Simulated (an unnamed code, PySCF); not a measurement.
# The cost of calculations on C3H10Si

C3H10Si (SMILES CC[SiH2]C) has 14 atoms, and is taken here as neutral and with spin multiplicity 1. A run at the CCSD(T)/def2-TZVPP level (275 basis functions) needed 76 s in the unnamed code, on 4 threads of an Intel Xeon Platinum 8488C (Sapphire Rapids).

Neighbour distances: Si–C 1.87 to 1.88 Å, C–C 1.53 Å, Si–H 1.49 Å, C–H 1.09 to 1.10 Å. Single points, run with the unnamed code. Each one ran with 4 threads of an Intel Xeon Platinum 8488C (Sapphire Rapids).

| Method | Basis | Energy (hartree) | Correlation energy (hartree) | HOMO–LUMO gap (eV) | Dipole (D) | Wall time | Notes |
| --- | --- | --- | --- | --- | --- | --- | --- |
| BLYP-D4 | def2-TZVPP (275 functions) | −409.82887 | – | 7.06 | – | 1.4 s |  |
| revPBE-D4 | def2-TZVPP (275 functions) | −409.82508 | – | 7.18 | – | 1.5 s |  |
| B97M-V | def2-TZVPP (275 functions) | −409.82754 | – | 7.62 | – | 4.3 s |  |
| r²SCAN-D4 | def2-TZVPP (275 functions) | −409.79305 | – | 8.03 | 0.85 | 2.8 s | also forces |
| CAM-B3LYP-D4 | def2-TZVPP (275 functions) | −409.83713 | – | 11.38 | – | 2.3 s |  |
| HSE06-D4 | def2-TZVPP (275 functions) | −409.61342 | – | 8.43 | – | 2.2 s |  |
| PBE0-D4 | def2-TZVPP (275 functions) | −409.62898 | – | 9.19 | – | 1.9 s |  |
| B2PLYP | def2-TZVPP (275 functions) | −409.65323 | – | – | – | 3.7 s | 8 frozen orbitals |
| MP2 | def2-QZVPP (541 functions) | −409.15366 | −0.71072 | – | – | 18 s | 8 frozen orbitals |
| RPA@PBE | def2-TZVPP (275 functions) | −409.56804 | −1.18349 | – | – | 3.5 s | 8 frozen orbitals |
| CCSD(T) | def2-TZVPP (275 functions) | −409.18141 | −0.75340 | – | – | 76 s | 8 frozen orbitals |

At the same numerical settings on the same kind of machine, B2PLYP/def2-TZVPP took about 2.6 times as long as BLYP-D4/def2-TZVPP, RPA@PBE/def2-TZVPP about 2.5 times and CCSD(T)/def2-TZVPP about 54 times. No ratio to BLYP-D4/def2-TZVPP is drawn for r²SCAN-D4/def2-TZVPP or MP2/def2-QZVPP, since the runs differ in settings.

Another geometry was used too. Neighbour distances: Si–C 1.88 to 1.89 Å, C–C 1.53 Å, Si–H 1.50 Å, C–H 1.10 Å. NMR calculations, run with PySCF 2.14.0 (with in-house routines). Settings: pcSseg-2 (291 functions); density fitting. Hardware for each run: 1 thread of an Arm Neoverse V1.

| Method | Mean C shielding (ppm) | Mean H shielding (ppm) | HOMO–LUMO gap (eV) |
| --- | --- | --- | --- |
| PBE | 174.7 | 29.83 | 6.81 |
| PBE0 | 180.0 | 29.94 | 8.79 |

The CCSD(T)/def2-TZVPP run was launched with `dft run in.yaml --threads 4 --pin off --events-out ev --progress --plain --max-ram 10444MiB`.

Times are wall-clock times, each measured once on a host shared with other jobs, which makes it rough. The unnamed code was a development build of December 2026, and later builds may differ in speed. Unless noted, its times include a search for a lower state from other starts. The results hold for the settings shown, and need not be converged.
